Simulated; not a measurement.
# C5H5NOS at 3 levels of theory: results, times and hardware

C5H5NOS (SMILES C=C1C=C(O)NC1=S) has 13 atoms, and is taken here as neutral and with spin multiplicity 1. A run at the CCSD(T)/def2-SVP level (141 basis functions) took 64 s, on 2 threads of an Arm Neoverse V1. Every run below took under five minutes.

Neighbour distances include: C–S 1.65 Å, C–O 1.34 Å, C–N 1.37 to 1.39 Å, C–C 1.35 to 1.50 Å. Single points, computed with an electronic-structure code. Hardware for each run: 2 threads of an Arm Neoverse V1.

| Method | Basis | Energy (hartree) | Correlation energy (hartree) | Wall time | Notes |
| --- | --- | --- | --- | --- | --- |
| MP2 | def2-TZVPP (329 functions) | −720.58160 | −1.38675 | 20 s | 12 frozen orbitals |
| CCSD(T) | def2-SVP (141 functions) | −719.90201 | −1.21071 | 64 s | 12 frozen orbitals |

No cost ratio is given, since the runs differ in settings.

Another geometry was used too. Neighbour distances include: C–S 1.64 Å, C–O 1.34 Å, C–N 1.36 to 1.38 Å, C–C 1.34 to 1.47 Å. Single point, run with an electronic-structure code. Settings: def2-SVP (141 functions); no search from other starts. r²SCAN-D4 took 3.9 s on 2 threads of an Arm Neoverse V1. Result: energy −721.11995 hartree, HOMO–LUMO gap 2.23 eV.

The CCSD(T)/def2-SVP run was launched with `dft run input.yaml --threads 2 --pin off --max-ram 5220MiB --events-out events.jsonl --progress --plain --runs-dir runs`.

Times are wall-clock times, each measured once on a host shared with other jobs, which makes it rough. The times of the program are those of a development build of December 2026. Unless noted, its times include a search for a lower state from other starts. The results hold for the settings shown, and need not be converged.
